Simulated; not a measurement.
# How long does CCSD(T) take for C3H7Cl2Ga?

C3H7Cl2Ga (SMILES C[CH](C)[Ga]([Cl])[Cl]) has 13 atoms, and is taken here as neutral and with spin multiplicity 1. A run at the CCSD(T)/def2-SVP level (145 basis functions) finished in 30 s, on 4 threads of an Arm Neoverse V1. Every run below took under a minute.

Neighbour distances: Ga–Cl 2.14 Å, Ga–C 1.97 Å, C–C 1.52 Å, C–H 1.09 to 1.10 Å. Single points, computed with an electronic-structure code. Hardware for each run: 4 threads of an Arm Neoverse V1.

| Method | Basis | Energy (hartree) | Correlation energy (hartree) | HOMO–LUMO gap (eV) | Dipole (D) | Wall time | Notes |
| --- | --- | --- | --- | --- | --- | --- | --- |
| LDA | def2-TZVPP (323 functions) | −2956.85308 | – | 4.71 | – | 2.9 s |  |
| revPBE-D4 | def2-TZVPP (323 functions) | −2963.66580 | – | 4.96 | – | 4.7 s |  |
| B97M-V | def2-TZVPP (323 functions) | −2963.38065 | – | 5.26 | – | 22 s |  |
| r²SCAN-D4 | def2-TZVPP (323 functions) | −2963.84228 | – | 5.35 | 3.17 | 12 s | also forces |
| HSE06-D4 | def2-TZVPP (323 functions) | −2963.26803 | – | 6.09 | – | 10 s |  |
| PBE0-D4 | def2-TZVPP (323 functions) | −2963.29198 | – | 6.85 | – | 9.0 s |  |
| r²SCANh-D4 | def2-TZVPP (323 functions) | −2963.82570 | – | 6.07 | – | 14 s |  |
| PBE-QIDH | def2-TZVPP (323 functions) | −2962.76631 | – | – | – | 15 s | 22 frozen orbitals |
| MP2 | def2-TZVPP (323 functions) | −2961.25102 | −1.12523 | – | – | 11 s | 22 frozen orbitals |
| RPA@PBE | def2-TZVPP (323 functions) | −2961.88102 | −1.83701 | – | – | 11 s | 22 frozen orbitals |
| CCSD(T) | def2-SVP (145 functions) | −2960.42226 | −0.98651 | – | – | 30 s | 22 frozen orbitals |

At the same numerical settings on the same kind of machine, PBE-QIDH/def2-TZVPP took about 5.0 times as long as LDA/def2-TZVPP, MP2/def2-TZVPP about 3.6 times and RPA@PBE/def2-TZVPP about 3.8 times. No ratio to LDA/def2-TZVPP is drawn for r²SCAN-D4/def2-TZVPP or CCSD(T)/def2-SVP, since the runs differ in settings.

The CCSD(T)/def2-SVP run was launched with `dft run in.yaml --threads 4 --pin off --events-out ev --progress --plain --max-ram 11315MiB`.

Each time is the wall time of a single run on a host shared with other jobs, which makes it rough. The program was a development build of December 2026, and later builds may differ in speed. Unless noted, its times include a search for a lower state from other starts. The results hold for the settings shown, and need not be converged.
